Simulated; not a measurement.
# Timings for C2H6BN: PBE, PBE0 and more

C2H6BN has 10 atoms, and is taken here with a charge of +1 and with spin multiplicity 2. A run at the PBE0-D4/def2-TZVP level (160 basis functions) finished in 11 s, on 4 threads of an Intel Xeon at 2.5 GHz, building on an earlier run.

Neighbour distances include: C–N 1.16 Å, B–N 1.53 Å, C–C 1.45 Å, C–H 1.10 Å. Single points, computed with an electronic-structure code. Settings: def2-TZVP (160 functions); unrestricted; no search from other starts; started from an earlier run. Each one ran with 4 threads of an Intel Xeon at 2.5 GHz.
- PBE-D4: 5.5 s; energy −158.88083 hartree
- r²SCAN-D4: 7.5 s; energy −158.99326 hartree
- PBE0-D4: 11 s; energy −158.88844 hartree

No ratio to PBE-D4 is drawn for r²SCAN-D4 or PBE0-D4, because of a start from an earlier run.

The PBE0-D4 run was launched with `dft run in.yaml --threads 4 --pin off --events-out ev --progress --plain --max-ram 3916MiB`.

Each time is the wall time of a single run on a shared host, where other jobs can slow it. The program was a development build of December 2026, and later builds may differ in speed. The results hold for the settings shown, and need not be converged.
